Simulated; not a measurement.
What PBEsol and HSE06 cost for Ga48Bi2O70

The system is a supercell of composition Ga48Bi2O70 with a charge of −2 per cell. A run at the HSE06 level (120 atoms, 1×1×1 shifted k mesh) finished in 87 s, on one NVIDIA GB300 GPU and 8 threads of an Arm Neoverse V2. Every run below took under five minutes.

Cell: 120 atoms, edges of 12.277, 9.142 and 11.621 Å, angles of 90°, 103.7° and 90°, 10.56 Å³ per atom. Single point with forces, populations and analysis of states, computed with an electronic-structure code. Settings: plane waves to 420 eV with PAW; a 1×1×1 shifted k mesh; no spin polarisation; symmetry off. HSE06 took 87 s on one NVIDIA GB300 GPU and 8 threads of an Arm Neoverse V2. Result: gap 0.68 eV, largest force 0.334 eV/Å.

At one k point in this cell, the results of HSE06 may be off.

Starting cell: 120 atoms, edges of 12.277, 9.142 and 11.621 Å, angles of 90°, 103.7° and 90°, 10.56 Å³ per atom. Its atoms' positions may differ from those above. Relaxation of the atoms, computed with an electronic-structure code. Further output: populations. Settings: plane waves to 420 eV with PAW; a 1×1×1 shifted k mesh; no spin polarisation; symmetry off. PBEsol took 32 s on one NVIDIA GB300 GPU and 8 threads of an Arm Neoverse V2. Result: gap 0.57 eV.

The HSE06 run was launched with:
    dft run in.yaml --threads 8 --pin off --max-ram 118750MiB --runs-dir r --events-out ev --progress --plain --backend cuda --devices 0,

Times are wall-clock times, each measured once on a shared host, where other jobs can slow it. Other jobs may have used the GPU too. The program was a development build of December 2026, and later builds may differ in speed. Gaps lie between the cell's highest filled and lowest empty level on the k mesh. Results belong to these settings; their convergence is not shown here.
